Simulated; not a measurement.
# CH3F2GeK at 2 levels of theory: results, times and hardware

CH3F2GeK has 8 atoms, and is taken here as neutral and with spin multiplicity 1. A run at the r²SCAN-D4/def2-SVP level (113 basis functions) needed 2.5 s, on 2 threads of an Arm Neoverse V2.

Neighbour distances include: K–Ge 3.02 Å, Ge–F 2.05 Å, Ge–C 2.05 Å, K–F 2.11 Å. Single points, computed with an electronic-structure code. Each run used 2 threads of an Arm Neoverse V2.
- r²SCAN-D4 (def2-SVP, 113 functions; no search from other starts): 2.5 s; energy −2915.96544 hartree
- HF (STO-3G, 49 functions): 0.24 s; energy −2880.07393 hartree

No ratio is drawn from the two times, since the runs differ in settings.

The r²SCAN-D4/def2-SVP run was launched with `dft run input.yaml --threads 2 --pin off --max-ram 4350MiB --events-out events.jsonl --progress --plain --runs-dir runs`.

Each time is the wall time of a single run on a host shared with other jobs, which makes it rough. The program was a development build of December 2026, and later builds may differ in speed. Unless noted, its times include a search for a lower state from other starts. Results belong to these settings; their convergence is not shown here.
